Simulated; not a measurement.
# Timings for BSi2H5Cl: MP2 and CCSD(T)

BSi2H5Cl has 9 atoms, and is taken here with a charge of +1 and with spin multiplicity 1. A run at the CCSD(T)/def2-SVP level (93 basis functions) finished in 15 s, on 1 thread of an AMD EPYC (Zen 3). Every run below took under a minute.

Neighbour distances include: Si–Cl 2.50 Å, Si–Si 2.37 Å, B–Cl 1.79 Å, B–Si 1.96 Å. Single points, run with an electronic-structure code. Each one ran with 1 thread of an AMD EPYC (Zen 3).
- MP2 (def2-TZVPP, 227 functions; 16 frozen orbitals): 21 s; energy −1065.23456 hartree, correlation energy −0.50696 hartree
- CCSD(T) (def2-SVP, 93 functions; 16 frozen orbitals): 15 s; energy −1064.80572 hartree, correlation energy −0.47053 hartree

No ratio is drawn from the two times, since the runs differ in settings.

The CCSD(T)/def2-SVP run was launched with `dft run input.yaml --threads 1 --pin off --max-ram 2610MiB --events-out events.jsonl --progress --plain --runs-dir runs`.

Each time is the wall time of a single run on a host shared with other jobs, which makes it rough. The times of the program are those of a development build of December 2026. Unless noted, its times include a search for a lower state from other starts. The results hold for the settings shown, and need not be converged.
